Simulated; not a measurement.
# How long does r²SCAN take for InGaSiH4O?

InGaSiH4O has 8 atoms, and is taken here as neutral and with spin multiplicity 1. A run at the r²SCAN-D4/def2-SVP level (110 basis functions) finished in 2.3 s, on 2 threads of an Intel Xeon Platinum 8259CL (Cascade Lake).

Neighbour distances include: In–Ga 3.20 Å, In–O 2.17 Å, Ga–O 2.31 Å, Si–O 1.62 Å. No bond of normal length joins InGaSiH3O and H, which come within 1.97 Å. Single points, run with an electronic-structure code. Each run used 2 threads of an Intel Xeon Platinum 8259CL (Cascade Lake).
- r²SCAN-D4 (def2-SVP, 110 functions; no search from other starts; core potential): 2.3 s; energy −2481.74999 hartree, HOMO–LUMO gap 2.33 eV
- HF (STO-3G, 63 functions): 4.8 s; energy −7945.43586 hartree

No cost ratio is given, since the runs differ in settings.

The r²SCAN-D4/def2-SVP run was launched with `dft run input.yaml --threads 2 --pin off --max-ram 4350MiB --events-out events.jsonl --progress --plain --runs-dir runs`.

Each time is the wall time of a single run on a host shared with other jobs, which makes it rough. The times of the program are those of a development build of December 2026. Unless noted, its times include a search for a lower state from other starts. Results belong to these settings; their convergence is not shown here.
